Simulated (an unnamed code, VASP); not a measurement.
# Au6Ge6: results and run times by method

The system is an interface cell of composition Au6Ge6. A run at the r²SCAN level (12 atoms, 9×9×2 k mesh) took 37 min in VASP, with 1 MPI rank on an Intel Xeon (Emerald Rapids).

Cell: 12 atoms, edges of 4.013, 4.013 and 15.793 Å, angles of 90°. Single point with forces and stress, run with VASP 6.6.1. Settings: plane waves to 450 eV with PAW (Au, Ge_d); a 9×9×2 k mesh; no spin polarisation. r²SCAN took 37 min with 1 MPI rank on an Intel Xeon (Emerald Rapids). Result: no gap, largest force 0.020 eV/Å.

The time of r²SCAN includes a first step with PBE, which took 12 min.

Another structure of this composition, at the start: 12 atoms, edges of 4.013, 4.013 and 15.733 Å, angles of 90°. Relaxation of the atoms and part of the cell, run with the unnamed code. Further output: populations. Settings: plane waves to 500 eV with PAW; a 9×9×2 k mesh; no spin polarisation; r²SCAN. Result: no gap.

Another structure of this composition: 12 atoms, edges of 4.013, 4.013 and 15.539 Å, angles of 90°. Single point with forces, stress and fields on a grid, run with VASP 6.6.1. Settings: plane waves to 410 eV with PAW (Au, Ge_d); a 9×9×2 k mesh; no spin polarisation. PBEsol took 13 min with 1 MPI rank on an Intel Xeon. Result: no gap, largest force 0.028 eV/Å.

Each step of the r²SCAN (VASP) run was launched with `mpirun -np 1 vasp_std > vasp.out`.

Times are wall-clock times, each measured once on a shared host, where other jobs can slow it. The results hold for the settings shown, and need not be converged.
